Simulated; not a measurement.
# The cost of calculations on CH2Cl3Ga

CH2Cl3Ga (SMILES Cl[CH2][Ga]([Cl])[Cl]) has 7 atoms, and is taken here as neutral and with spin multiplicity 1. A run at the CCSD(T)/def2-TZVPP level (233 basis functions) took 2.6 min, on 4 threads of an Arm Neoverse V1. Every run below took under five minutes.

Neighbour distances: Ga–Cl 2.13 Å, Ga–C 1.96 Å, C–Cl 1.79 Å, C–H 1.09 Å. Single points, run with an electronic-structure code. Hardware for each run: 4 threads of an Arm Neoverse V1.

| Method | Basis | Energy (hartree) | Correlation energy (hartree) | HOMO–LUMO gap (eV) | Dipole (D) | Wall time | Notes |
| --- | --- | --- | --- | --- | --- | --- | --- |
| BLYP-D4 | def2-TZVPP (233 functions) | −3344.99163 | – | 4.55 | – | 2.2 s |  |
| revPBE-D4 | def2-TZVPP (233 functions) | −3344.54903 | – | 4.68 | – | 2.2 s |  |
| B97M-V | def2-TZVPP (233 functions) | −3344.21091 | – | 5.09 | – | 9.5 s |  |
| r²SCAN-D4 | def2-TZVPP (233 functions) | −3344.81637 | – | 5.12 | 2.49 | 6.0 s | also forces |
| HSE06-D4 | def2-TZVPP (233 functions) | −3344.16589 | – | 5.94 | – | 4.5 s |  |
| LC-ωPBE | def2-TZVPP (233 functions) | −3344.28341 | – | 11.54 | – | 2.9 s |  |
| PBE0-D4 | def2-TZVPP (233 functions) | −3344.19182 | – | 6.71 | – | 4.0 s |  |
| B2PLYP | def2-TZVPP (233 functions) | −3344.14841 | – | – | – | 6.0 s | 25 frozen orbitals |
| MP2 | def2-QZVPP (416 functions) | −3342.30570 | −1.26894 | – | – | 20 s | 25 frozen orbitals |
| RPA@PBE | def2-TZVPP (233 functions) | −3342.41056 | −1.52920 | – | – | 4.5 s | 25 frozen orbitals |
| CCSD(T) | def2-TZVPP (233 functions) | −3342.00104 | −1.04391 | – | – | 2.6 min | 25 frozen orbitals |

With matching settings and hardware, B2PLYP/def2-TZVPP took about 2.7 times as long as BLYP-D4/def2-TZVPP, RPA@PBE/def2-TZVPP about 2.0 times and CCSD(T)/def2-TZVPP about 69 times. No ratio to BLYP-D4/def2-TZVPP is drawn for r²SCAN-D4/def2-TZVPP or MP2/def2-QZVPP, since the runs differ in settings.

The CCSD(T)/def2-TZVPP run was launched with `dft run in.yaml --threads 4 --pin off --events-out ev --progress --plain --max-ram 10444MiB`.

Each time is the wall time of a single run on a host shared with other jobs, which makes it rough. The times of the program are those of a development build of December 2026. Unless noted, its times include a search for a lower state from other starts. Results belong to these settings; their convergence is not shown here.
